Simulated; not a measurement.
What PBE and B2PLYP cost for C11H11Cl2NRu

C11H11Cl2NRu has 26 atoms, and is taken here with a charge of +1 and with spin multiplicity 2. A run at the B2PLYP/def2-TZVP level (552 basis functions) needed 23 s, on one NVIDIA H100 GPU and 2 threads of an AMD EPYC 7R13 (Zen 3), building on an earlier run. Every run below took under a minute.

Neighbour distances include: Ru–Cl 2.38 Å, Ru–N 2.10 Å, Ru–C 2.16 to 2.20 Å, C–N 1.35 Å. Single points, computed with an electronic-structure code. Settings: def2-TZVP (552 functions); unrestricted; no search from other starts; density fitting; core potential. Hardware for each run: one NVIDIA H100 GPU and 2 threads of an AMD EPYC 7R13 (Zen 3).

Method     Energy (hartree)  Wall time  Notes
PBE-D4     −1494.99868       8.5 s      started from an earlier run
r²SCAN-D4  −1495.63829       17 s       started from an earlier run
B3LYP-D4   −1496.01235       15 s       started from an earlier run
LC-ωPBE    −1495.28780       19 s       started from an earlier run
PBE0-D4    −1495.04348       17 s
B2PLYP     −1495.08730       23 s       22 frozen orbitals; started from an earlier run

No ratio to PBE-D4 is drawn for the higher levels, because of different settings or a start from an earlier run.

The B2PLYP run was launched with:
    dft run in.yaml --threads 2 --pin off --events-out ev --progress --plain --max-ram 32768MiB --backend cuda --devices 0, --max-vram 18GiB

Each time is the wall time of a single run on a host shared with other jobs, which makes it rough. Other jobs may have used the GPU too. The times of the program are those of a development build of December 2026. The results hold for the settings shown, and need not be converged.
